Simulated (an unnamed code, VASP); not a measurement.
# Sr3Al2Si2 at 2 levels of theory: results, times and hardware

The system is a crystal of composition Sr3Al2Si2. A run at the HSE06 level (7 atoms, 3×3×3 k mesh) finished in 42 min in VASP, with 1 MPI rank on an Intel Xeon Platinum 8375C (Ice Lake).

Cell: 7 atoms, space group Immm, edges of 4.859, 4.099 and 10.078 Å, angles of 78.3°, 104° and 90°, 27.21 Å³ per atom. Single point with forces and stress, run with VASP 6.6.1. Settings: plane waves to 400 eV with PAW (Al, Si, Sr_sv); a 3×3×3 k mesh; no spin polarisation. HSE06 took 42 min with 1 MPI rank on an Intel Xeon Platinum 8375C (Ice Lake). Result: no gap, pressure 1.4 GPa, largest force 0.116 eV/Å.

The time of HSE06 includes a first step with PBE, which took 31 s.

Starting cell: 7 atoms, space group Immm, edges of 10.006 Å, angles of 156.5°, 152.1° and 36.8°, 26.64 Å³ per atom. Relaxation of cell and atoms, run with the unnamed code. Settings: plane waves to 420 eV with PAW (an earlier set); a 6×6×6 k mesh; no spin polarisation; PBE. Result: relaxed volume 27.96 Å³/atom, no gap.

Each step of the HSE06 run was launched with `mpirun -np 1 vasp_std > vasp.out`.

Times are wall-clock times, each measured once on a shared host, where other jobs can slow it. The unnamed code was a development build of December 2026. The 3×3×3 mesh is coarse, and a denser one would cost more. Results belong to these settings; their convergence is not shown here.
